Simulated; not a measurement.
# How long does CCSD(T) take for GeNHOBr?

GeNHOBr (SMILES [NH]=[Ge]([O-])[Br]) has 5 atoms, and is taken here with a charge of −1 and with spin multiplicity 1. A run at the CCSD(T)/def2-SVPD level (130 basis functions) took 26 s, on 2 threads of an Arm Neoverse V2. Every run below took under a minute.

Neighbour distances: Ge–Br 2.44 Å, Ge–O 1.67 Å, Ge–N 1.74 Å, N–H 1.03 Å. Single points, computed with an electronic-structure code. Each one ran with 2 threads of an Arm Neoverse V2.
- PBE0 (def2-TZVPD, 197 functions; also forces): 6.3 s; energy −4781.18245 hartree, HOMO–LUMO gap 5.13 eV
- MP2 (def2-TZVPPD, 205 functions; 20 frozen orbitals): 4.8 s; energy −4778.78548 hartree, correlation energy −1.00137 hartree
- CCSD(T) (def2-SVPD, 130 functions; 20 frozen orbitals): 26 s; energy −4777.94194 hartree, correlation energy −0.89099 hartree

No ratio to PBE0/def2-TZVPD is drawn for MP2/def2-TZVPPD or CCSD(T)/def2-SVPD, since the runs differ in settings.

Another geometry was used too. Neighbour distances: Ge–Br 2.37 Å, Ge–O 1.61 Å, Ge–N 1.72 Å, N–H 1.02 Å. Single point, computed with an electronic-structure code. Settings: def2-SVPD (130 functions); no search from other starts. r²SCAN-D4 took 2.4 s on 2 threads of an Arm Neoverse V2. Result: energy −4781.08811 hartree.

The CCSD(T)/def2-SVPD run was launched with `dft run input.yaml --threads 2 --pin off --max-ram 4350MiB --events-out events.jsonl --progress --plain --runs-dir runs`.

Each time is the wall time of a single run on a shared host, where other jobs can slow it. The times of the program are those of a development build of December 2026. Unless noted, its times include a search for a lower state from other starts. The results hold for the settings shown, and need not be converged.
